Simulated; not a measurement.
C4H4FNS at 3 levels of theory: results, times and hardware

C4H4FNS (SMILES Cc1ncsc1F) has 11 atoms, and is taken here as neutral and with spin multiplicity 1. A run at the CCSD(T)/def2-SVP level (122 basis functions) needed 26 s, on 2 threads of an Arm Neoverse V1.

Neighbour distances include: C–S 1.74 to 1.75 Å, C–F 1.33 Å, C–N 1.30 to 1.37 Å, C–C 1.37 to 1.49 Å. Single points, computed with an electronic-structure code. Hardware for each run: 2 threads of an Arm Neoverse V1.

Method   Basis                       Energy (hartree)  Correlation energy (hartree)  Wall time  Notes
MP2      def2-TZVPP (284 functions)  −706.57908        −1.26107                      12 s       11 frozen orbitals
CCSD(T)  def2-SVP (122 functions)    −705.90033        −1.08391                      26 s       11 frozen orbitals

No ratio is drawn from the two times, since the runs differ in settings.

Another geometry was used too. Neighbour distances include: C–S 1.73 to 1.74 Å, C–F 1.33 Å, C–N 1.28 to 1.36 Å, C–C 1.36 to 1.49 Å. Single point, run with an electronic-structure code. Settings: def2-SVP (122 functions); no search from other starts. r²SCAN-D4 took 3.3 s on 2 threads of an Arm Neoverse V1. Result: energy −707.05406 hartree, HOMO–LUMO gap 4.55 eV.

The CCSD(T)/def2-SVP run was launched with:
    dft run input.yaml --threads 2 --pin off --max-ram 5220MiB --events-out events.jsonl --progress --plain --runs-dir runs

Times are wall-clock times, each measured once on a shared host, where other jobs can slow it. The times of the program are those of a development build of December 2026. Unless noted, its times include a search for a lower state from other starts. Results belong to these settings; their convergence is not shown here.
